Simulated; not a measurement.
# CH3FTe: results and run times by method

CH3FTe has 6 atoms, and is taken here with a charge of +1 and with spin multiplicity 2. A run at the CCSD(T)/def2-TZVPP level (154 basis functions) needed 1.7 min, on 2 threads of an Intel Xeon Platinum 8488C (Sapphire Rapids). Every run below took under five minutes.

Neighbour distances: C–Te 2.14 Å, C–F 1.37 Å, Te–H 1.66 Å, C–H 1.09 Å. Single points, computed with an electronic-structure code. Settings: unrestricted; core potential. Each run used 2 threads of an Intel Xeon Platinum 8488C (Sapphire Rapids).

| Method | Basis | Energy (hartree) | Correlation energy (hartree) | Wall time | Notes |
| --- | --- | --- | --- | --- | --- |
| PBE-D4 | def2-TZVPP (154 functions) | −407.34130 | – | 2.2 s |  |
| r²SCAN-D4 | def2-TZVPP (154 functions) | −407.53166 | – | 3.2 s |  |
| B3LYP-D4 | def2-TZVPP (154 functions) | −407.58772 | – | 2.4 s |  |
| PBE0-D4 | def2-TZVPP (154 functions) | −407.36033 | – | 2.4 s |  |
| ωB97M-V | def2-TZVPP (154 functions) | −407.41123 | – | 7.5 s |  |
| B2PLYP | def2-TZVPP (154 functions) | −407.22245 | – | 5.5 s | 6 frozen orbitals |
| MP2 | def2-QZVPP (286 functions) | −406.85304 | −1.04638 | 15 s | 6 frozen orbitals |
| CCSD(T) | def2-TZVPP (154 functions) | −406.67472 | −0.87640 | 1.7 min | 6 frozen orbitals |

No ratio to PBE-D4/def2-TZVPP is drawn for the higher levels, because of different settings or searches for a lower state.

The CCSD(T)/def2-TZVPP run was launched with `dft run in.yaml --threads 2 --pin off --events-out ev --progress --plain --max-ram 4352MiB`.

Times are wall-clock times, each measured once on a host shared with other jobs, which makes it rough. The times of the program are those of a development build of December 2026. Unless noted, its times include a search for a lower state from other starts. Results belong to these settings; their convergence is not shown here.
